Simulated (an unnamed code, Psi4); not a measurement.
# The cost of calculations on C8H6BF3Se

C8H6BF3Se has 19 atoms, and is taken here with a charge of +1 and with spin multiplicity 2. A run at the PBE0/def2-SVPD level (338 basis functions) took 33 s in the unnamed code, on 8 threads of an Arm Neoverse V1.

Neighbour distances include: C–Se 1.87 Å, B–Se 1.95 Å, C–F 1.34 Å, C–C 1.23 to 1.51 Å. Single point, run with the unnamed code. Settings: def2-SVPD (338 functions); unrestricted. PBE0 took 33 s on 8 threads of an Arm Neoverse V1. Result: energy −3032.37333 hartree.

Another geometry was used too. Neighbour distances include: C–Se 1.86 Å, B–Se 1.93 Å, C–F 1.34 to 1.35 Å, C–C 1.21 to 1.50 Å. Single point with forces, run with Psi4 1.11. Settings: LANL2DZ (128 functions); unrestricted; density fitting; core potential; Cartesian functions; MVS. Result: energy −641.38406 hartree.

The PBE0/def2-SVPD run was launched with `dft run input.yaml --threads 8 --pin off --max-ram 13920MiB --events-out events.jsonl --progress --plain --runs-dir runs`.

Times are wall-clock times, each measured once on a shared host, where other jobs can slow it. The times of the unnamed code are those of a development build of December 2026. Unless noted, its times include a search for a lower state from other starts. Results belong to these settings; their convergence is not shown here.
